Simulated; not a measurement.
# How long does CCSD(T) take for C6H8O?

C6H8O (SMILES C#CC(C)(C)C=O) has 15 atoms, and is taken here as neutral and with spin multiplicity 1. A run at the CCSD(T)/def2-SVP level (138 basis functions) took 56 s, on 2 threads of an Arm Neoverse V1. Every run below took under a minute.

Neighbour distances: C–O 1.21 Å, C–C 1.22 to 1.55 Å, C–H 1.08 to 1.13 Å. Single points, computed with an electronic-structure code. Each run used 2 threads of an Arm Neoverse V1.

| Method | Basis | Energy (hartree) | Correlation energy (hartree) | Wall time | Notes |
| --- | --- | --- | --- | --- | --- |
| MP2 | def2-TZVPP (329 functions) | −307.97791 | −1.21113 | 20 s | 7 frozen orbitals |
| CCSD(T) | def2-SVP (138 functions) | −307.50810 | −1.08671 | 56 s | 7 frozen orbitals |

No cost ratio is given, since the runs differ in settings.

Another geometry was used too. Neighbour distances: C–O 1.20 Å, C–C 1.20 to 1.54 Å, C–H 1.05 to 1.11 Å. Single point, run with an electronic-structure code. Settings: def2-SVP (138 functions); no search from other starts. r²SCAN-D4 took 3.3 s on 2 threads of an Arm Neoverse V1. Result: energy −308.17957 hartree, HOMO–LUMO gap 4.51 eV.

The CCSD(T)/def2-SVP run was launched with `dft run input.yaml --threads 2 --pin off --max-ram 5220MiB --events-out events.jsonl --progress --plain --runs-dir runs`.

Times are wall-clock times, each measured once on a host shared with other jobs, which makes it rough. The times of the program are those of a development build of December 2026. Unless noted, its times include a search for a lower state from other starts. Results belong to these settings; their convergence is not shown here.
